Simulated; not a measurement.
# Timings for C6H11P: HF and r²SCAN

C6H11P (SMILES CC(C)(C)CC#P) has 18 atoms, and is taken here as neutral and with spin multiplicity 1. A run at the r²SCAN-D4/def2-SVP level (157 basis functions) took 2.3 s, on 4 threads of an Arm Neoverse V1. Every run below took under ten seconds.

Neighbour distances: C–P 1.55 Å, C–C 1.44 to 1.55 Å, C–H 1.09 to 1.10 Å. Single points, computed with an electronic-structure code. Hardware for each run: 4 threads of an Arm Neoverse V1.

| Method | Basis | Energy (hartree) | Wall time | Notes |
| --- | --- | --- | --- | --- |
| r²SCAN-D4 | def2-SVP (157 functions) | −576.12611 | 2.3 s | no search from other starts |
| HF | STO-3G (50 functions) | −567.69975 | 0.24 s |  |

No ratio is drawn from the two times, since the runs differ in settings.

The r²SCAN-D4/def2-SVP run was launched with `dft run input.yaml --threads 4 --pin off --max-ram 7830MiB --events-out events.jsonl --progress --plain --runs-dir runs`.

Times are wall-clock times, each measured once on a shared host, where other jobs can slow it. The program was a development build of December 2026, and later builds may differ in speed. Unless noted, its times include a search for a lower state from other starts. Results belong to these settings; their convergence is not shown here.
